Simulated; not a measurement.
# How long does CCSD(T) take for CH5Al2?

CH5Al2 (SMILES [AlH2][CH-][AlH2]) has 8 atoms, and is taken here with a charge of −1 and with spin multiplicity 1. A run at the CCSD(T)/def2-TZVPPD level (218 basis functions) took 30 s, on 2 threads of an Intel Xeon Platinum 8488C (Sapphire Rapids). Every run below took under a minute.

Neighbour distances: Al–C 1.86 Å, Al–H 1.62 to 1.63 Å, C–H 1.09 Å. Single points, run with an electronic-structure code. Settings: def2-TZVPPD (218 functions). Each one ran with 2 threads of an Intel Xeon Platinum 8488C (Sapphire Rapids).

| Method | Energy (hartree) | Correlation energy (hartree) | HOMO–LUMO gap (eV) | Wall time | Notes |
| --- | --- | --- | --- | --- | --- |
| PBE-D4 | −525.66662 | – | – | 1.9 s |  |
| r²SCAN-D4 | −525.92012 | – | – | 3.1 s |  |
| B3LYP-D4 | −526.06795 | – | – | 2.5 s |  |
| PBE0-D4 | −525.71859 | – | 4.23 | 2.3 s |  |
| ωB97M-V | −525.93274 | – | – | 6.5 s |  |
| CCSD(T) | −525.03563 | −0.41661 | – | 30 s | 11 frozen orbitals |

At the same numerical settings on the same kind of machine, r²SCAN-D4 took about 1.7 times as long as PBE-D4, ωB97M-V about 3.5 times and CCSD(T) about 16 times.

The CCSD(T) run was launched with `dft run in.yaml --threads 2 --pin off --events-out ev --progress --plain --max-ram 4352MiB`.

Times are wall-clock times, each measured once on a shared host, where other jobs can slow it. The program was a development build of December 2026, and later builds may differ in speed. Unless noted, its times include a search for a lower state from other starts. Results belong to these settings; their convergence is not shown here.
